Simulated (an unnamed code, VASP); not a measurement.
# The cost of calculations on Ga2O3

The system is a periodic cell of composition Ga2O3. A run at the B3LYP level (30 atoms, 1×1×1 shifted k mesh) took 17 s in the unnamed code, on 8 threads of an Arm Neoverse V2.

Cell: 30 atoms, space group C2/m, edges of 9.250, 5.877 and 6.416 Å, angles of 103.3°, 103.9° and 90°, 10.96 Å³ per atom. Single points with forces, computed with the unnamed code. Settings: a 1×1×1 shifted k mesh; no spin polarisation.

| Method | Basis | Gap (eV) | Pressure (GPa) | Largest force (eV/Å) | Wall time | Hardware | Notes |
| --- | --- | --- | --- | --- | --- | --- | --- |
| LDA | PAW (an earlier set), 420 eV | 4.09 | −12.3 | 0.270 | 1.9 s | 8 threads, Arm Neoverse N1 | also stress |
| PBE | PAW (an earlier set), 420 eV | 4.21 | – | 0.035 | 1.6 s | 8 threads, Arm Neoverse N1 |  |
| r²SCAN | PAW (an earlier set), 500 eV | 4.85 | −7.9 | 0.208 | 3.5 s | 8 threads, Arm Neoverse N1 | also stress |
| B3LYP | PAW (an earlier set), 420 eV | 6.39 | – | 0.219 | 17 s | 8 threads, Arm Neoverse V2 |  |
| HSE06 | PAW (an earlier set), 420 eV | 6.11 | −7.6 | 0.261 | 53 s | 8 threads, Arm Neoverse N1 | also stress |
| HSE06 | PAW (an earlier set), 420 eV | 6.11 | −7.6 | 0.261 | 25 s | 1 × NVIDIA H100 + 2 threads, AMD EPYC 7R13 (Zen 3) | also stress |
| PBE0 | PAW (an earlier set), 420 eV | 6.88 | – | 0.260 | 24 s | 8 threads, Arm Neoverse V2 |  |

With matching settings and hardware, HSE06 (CPU) took about 28 times as long as LDA. No ratio to LDA is drawn for the other higher levels, since the runs differ in hardware or settings. The gap is 2.18 eV wider with B3LYP than with PBE. At one k point in this cell, the results of B3LYP, HSE06 (CPU), HSE06 (GPU) and PBE0 may be off.

The cell is the same as above. Single points with forces, stress and fields on a grid, run with VASP 6.6.1. Settings: no spin polarisation.

| Method | Basis | k mesh | Pressure (GPa) | Largest force (eV/Å) | Hardware | Notes |
| --- | --- | --- | --- | --- | --- | --- |
| PBE | PAW (Ga_d, O), 600 eV | 1×1×1 | 0.8 | 0.381 | 1 MPI rank, Intel Xeon (Emerald Rapids) |  |
| r²SCAN | PAW (Ga_d, O), 770 eV | 1×1×1 shifted | −6.4 | 0.160 | 1 × NVIDIA H100 + 1 MPI rank, AMD EPYC 7R13 (Zen 3) | symmetry off |
| r²SCANh | PAW (Ga_d, O), 580 eV | 1×1×1 | −8.4 | 0.424 | 1 MPI rank, Intel Xeon (Emerald Rapids) | PRECFOCK = Fast |

Starting cell: 30 atoms, space group P1, edges of 6.556, 7.524 and 7.637 Å, angles of 67.4°, 83.9° and 65.3°, 10.50 Å³ per atom. Relaxation of the atoms, run with the unnamed code. Settings: plane waves to 500 eV with PAW; a 2×2×2 shifted k mesh; no spin polarisation. r²SCAN took 47 s on 8 threads of an Arm Neoverse V2. Result: gap 4.13 eV.

The B3LYP run was launched with `dft run input.yaml --threads 8 --pin off --max-ram 18841MiB --backend cpu --events-out ev --progress --plain --runs-dir out`.

Each time is the wall time of a single run on a shared host, where other jobs can slow it. Other jobs may have used the GPU too. The unnamed code was a development build of December 2026, and later builds may differ in speed. Gaps are read on the k mesh, which can miss the band edges. The 1×1×1 mesh is coarse, and a denser one would cost more. The results hold for the settings shown, and need not be converged.
